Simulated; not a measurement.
# C3H11GeN: results and run times by method

C3H11GeN (SMILES CC(C)[NH][GeH3]) has 16 atoms, and is taken here as neutral and with spin multiplicity 1. A run at the CCSD(T)/def2-SVP level (143 basis functions) took 9.0 s, on 4 threads of an AMD EPYC 9R45 (Zen 5). Every run below took under ten seconds.

Neighbour distances include: Ge–N 1.84 Å, C–N 1.46 Å, C–C 1.52 Å, Ge–H 1.54 to 1.55 Å. Single points, run with an electronic-structure code. Each one ran with 4 threads of an AMD EPYC 9R45 (Zen 5).

| Method | Basis | Energy (hartree) | Correlation energy (hartree) | HOMO–LUMO gap (eV) | Dipole (D) | Wall time | Notes |
| --- | --- | --- | --- | --- | --- | --- | --- |
| LDA | def2-TZVPP (326 functions) | −2247.98746 | – | 4.95 | – | 1.0 s |  |
| revPBE-D4 | def2-TZVPP (326 functions) | −2252.57668 | – | 5.16 | – | 1.4 s |  |
| B97M-V | def2-TZVPP (326 functions) | −2252.37019 | – | 5.66 | – | 5.5 s |  |
| r²SCAN-D4 | def2-TZVPP (326 functions) | −2252.64466 | – | 5.80 | 0.89 | 3.1 s | also forces |
| HSE06-D4 | def2-TZVPP (326 functions) | −2252.28080 | – | 6.49 | – | 2.9 s |  |
| PBE0-D4 | def2-TZVPP (326 functions) | −2252.29215 | – | 7.26 | – | 2.9 s |  |
| r²SCANh-D4 | def2-TZVPP (326 functions) | −2252.63085 | – | 6.58 | – | 3.5 s |  |
| PBE-QIDH | def2-TZVPP (326 functions) | −2251.93662 | – | – | – | 4.5 s | 13 frozen orbitals |
| MP2 | def2-TZVPP (326 functions) | −2250.90229 | −1.01318 | – | – | 3.3 s | 13 frozen orbitals |
| RPA@PBE | def2-TZVPP (326 functions) | −2251.49995 | −1.68018 | – | – | 3.5 s | 13 frozen orbitals |
| CCSD(T) | def2-SVP (143 functions) | −2250.36309 | −0.93239 | – | – | 9.0 s | 13 frozen orbitals |

At the same numerical settings on the same kind of machine, PBE-QIDH/def2-TZVPP took about 4.5 times as long as LDA/def2-TZVPP, MP2/def2-TZVPP about 3.3 times and RPA@PBE/def2-TZVPP about 3.5 times. No ratio to LDA/def2-TZVPP is drawn for r²SCAN-D4/def2-TZVPP or CCSD(T)/def2-SVP, since the runs differ in settings.

The CCSD(T)/def2-SVP run was launched with `dft run in.yaml --threads 4 --pin off --events-out ev --progress --plain --max-ram 11315MiB`.

Times are wall-clock times, each measured once on a shared host, where other jobs can slow it. The times of the program are those of a development build of December 2026. Unless noted, its times include a search for a lower state from other starts. The results hold for the settings shown, and need not be converged.
